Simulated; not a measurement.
# The cost of calculations on CH8B3N3O

CH8B3N3O (SMILES CB1NBNB(O)N1) has 16 atoms, and is taken here as neutral and with spin multiplicity 3, which need not be its ground state. A run at the PBE0/def2-SVPD level (227 basis functions) finished in 2.4 min, on 2 threads of an Intel Xeon at 2.5 GHz (Skylake/Cascade Lake).

Neighbour distances include: B–O 1.38 Å, B–N 1.43 to 1.44 Å, B–C 1.59 Å, O–H 0.96 Å. Single point, run with an electronic-structure code. Settings: def2-SVPD (227 functions); unrestricted. PBE0 took 2.4 min on 2 threads of an Intel Xeon at 2.5 GHz (Skylake/Cascade Lake). Result: energy −356.39632 hartree.

Another geometry was used too. Neighbour distances include: B–O 1.37 Å, B–N 1.41 to 1.43 Å, B–C 1.59 Å, O–H 0.96 Å. Single point, computed with an electronic-structure code. Settings: def2-SVP (152 functions); unrestricted; no search from other starts. r²SCAN-D4 took 13 s on 2 threads of an Intel Xeon at 2.5 GHz (Skylake/Cascade Lake). Result: energy −356.58636 hartree.

The PBE0/def2-SVPD run was launched with `dft run input.yaml --threads 2 --pin off --max-ram 5220MiB --events-out events.jsonl --progress --plain --runs-dir runs`.

Each time is the wall time of a single run on a host shared with other jobs, which makes it rough. The program was a development build of December 2026, and later builds may differ in speed. Unless noted, its times include a search for a lower state from other starts. The results hold for the settings shown, and need not be converged.
